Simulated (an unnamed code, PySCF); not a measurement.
# Timings for C2H6BClO: LDA, CCSD(T) and more

C2H6BClO (SMILES CCB(O)Cl) has 11 atoms, and is taken here as neutral and with spin multiplicity 1. A run at the CCSD(T)/def2-TZVPP level (250 basis functions) took 98 s in the unnamed code, on 4 threads of an AMD EPYC 7B13 (Zen 3).

Neighbour distances include: B–Cl 1.77 Å, B–O 1.35 Å, C–C 1.52 Å, B–C 1.57 Å. Single points, run with the unnamed code. Each one ran with 4 threads of an AMD EPYC 7B13 (Zen 3).

| Method | Basis | Energy (hartree) | Correlation energy (hartree) | HOMO–LUMO gap (eV) | Dipole (D) | Wall time | Notes |
| --- | --- | --- | --- | --- | --- | --- | --- |
| LDA | def2-TZVPP (250 functions) | −637.22886 | – | 6.13 | – | 1.1 s |  |
| revPBE-D4 | def2-TZVPP (250 functions) | −640.17252 | – | 6.33 | – | 1.6 s |  |
| B97M-V | def2-TZVPP (250 functions) | −640.16677 | – | 7.14 | – | 5.5 s |  |
| r²SCAN-D4 | def2-TZVPP (250 functions) | −640.16065 | – | 6.97 | 2.84 | 3.3 s | also forces |
| CAM-B3LYP-D4 | def2-TZVPP (250 functions) | −640.22656 | – | 11.17 | – | 2.6 s |  |
| HSE06-D4 | def2-TZVPP (250 functions) | −639.91549 | – | 7.90 | – | 2.5 s |  |
| PBE0-D4 | def2-TZVPP (250 functions) | −639.93391 | – | 8.69 | – | 2.3 s |  |
| B2PLYP | def2-TZVPP (250 functions) | −640.01260 | – | – | – | 4.0 s | 9 frozen orbitals |
| MP2 | def2-QZVPP (478 functions) | −639.44002 | −0.94613 | – | – | 17 s | 9 frozen orbitals |
| RPA@PBE | def2-TZVPP (250 functions) | −639.85809 | −1.43608 | – | – | 3.8 s | 9 frozen orbitals |
| CCSD(T) | def2-TZVPP (250 functions) | −639.43354 | −0.96076 | – | – | 98 s | 9 frozen orbitals |

On like hardware and at like settings, B2PLYP/def2-TZVPP took about 3.8 times as long as LDA/def2-TZVPP, RPA@PBE/def2-TZVPP about 3.6 times and CCSD(T)/def2-TZVPP about 93 times. No ratio to LDA/def2-TZVPP is drawn for r²SCAN-D4/def2-TZVPP or MP2/def2-QZVPP, since the runs differ in settings.

Neighbour distances include: B–Cl 1.77 Å, B–O 1.35 Å, C–C 1.52 Å, B–C 1.57 Å. Single point, computed with PySCF 2.14.0. Settings: 6-31G* (86 functions), G₀W₀@r2SCAN. Result: HOMO–LUMO gap 13.11 eV.

The GW gap is that between quasiparticle levels.

The CCSD(T)/def2-TZVPP run was launched with `dft run in.yaml --threads 4 --pin off --events-out ev --progress --plain --max-ram 10444MiB`.

Each time is the wall time of a single run on a host shared with other jobs, which makes it rough. The times of the unnamed code are those of a development build of December 2026. Unless noted, its times include a search for a lower state from other starts. Results belong to these settings; their convergence is not shown here.
